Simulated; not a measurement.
# KSbH3: results and run times by method

KSbH3 (SMILES [K+].[SbH3]) has 5 atoms, and is taken here with a charge of +1 and with spin multiplicity 1. A run at the CCSD(T)/def2-TZVPPD level (143 basis functions) finished in 22 s, on 2 threads of an Arm Neoverse V1. Every run below took under a minute.

Neighbour distances: Sb–H 1.69 Å. No bond of normal length joins K and SbH3, which come within 5.48 Å. Single points, computed with an electronic-structure code. Settings: def2-TZVPPD (143 functions); core potential. Each run used 2 threads of an Arm Neoverse V1.
- PBE-D4: 1.8 s; energy −841.54892 hartree
- r²SCAN-D4: 3.4 s; energy −841.83793 hartree
- B3LYP-D4: 2.6 s; energy −841.88597 hartree
- PBE0-D4: 2.1 s; energy −841.61446 hartree, HOMO–LUMO gap 4.62 eV
- ωB97M-V: 8.5 s; energy −841.70276 hartree
- CCSD(T) (9 frozen orbitals): 22 s; energy −840.54461 hartree, correlation energy −0.55319 hartree

On like hardware and at like settings, r²SCAN-D4 took about 1.9 times as long as PBE-D4, ωB97M-V about 4.8 times and CCSD(T) about 12 times.

The CCSD(T) run was launched with `dft run in.yaml --threads 2 --pin off --events-out ev --progress --plain --max-ram 5222MiB`.

Times are wall-clock times, each measured once on a shared host, where other jobs can slow it. The program was a development build of December 2026, and later builds may differ in speed. Unless noted, its times include a search for a lower state from other starts. Results belong to these settings; their convergence is not shown here.
